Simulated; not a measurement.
Timings for Sn10H16O4: PBE and PBE0

Sn10H16O4 has 30 atoms, and is taken here with a charge of +1 and with spin multiplicity 2. A run at the PBE0-D4/def2-TZVP level (720 basis functions) took 14 s, on one NVIDIA H100 GPU and 2 threads of an AMD EPYC 7R13 (Zen 3), building on an earlier run. Every run below took under a minute.

Neighbour distances: Sn–Sn 2.82 to 2.97 Å, Sn–O 2.02 to 2.29 Å, Sn–H 1.73 to 1.79 Å, O–H 0.98 to 0.99 Å. Single points, run with an electronic-structure code. Settings: def2-TZVP (720 functions); unrestricted; no search from other starts; density fitting; core potential; started from an earlier run. Each one ran with one NVIDIA H100 GPU and 2 threads of an AMD EPYC 7R13 (Zen 3).

Method   Energy (hartree)  Wall time
PBE-D4   −2453.39956       8.0 s
PBE0-D4  −2453.47048       14 s

No ratio is drawn from the two times, because of a start from an earlier run.

The PBE0-D4 run was launched with:
    dft run in.yaml --threads 2 --pin off --events-out ev --progress --plain --max-ram 22528MiB --backend cuda --devices 0, --max-vram 18GiB

Each time is the wall time of a single run on a shared host, where other jobs can slow it. Other jobs may have used the GPU too. The program was a development build of December 2026, and later builds may differ in speed. The results hold for the settings shown, and need not be converged.
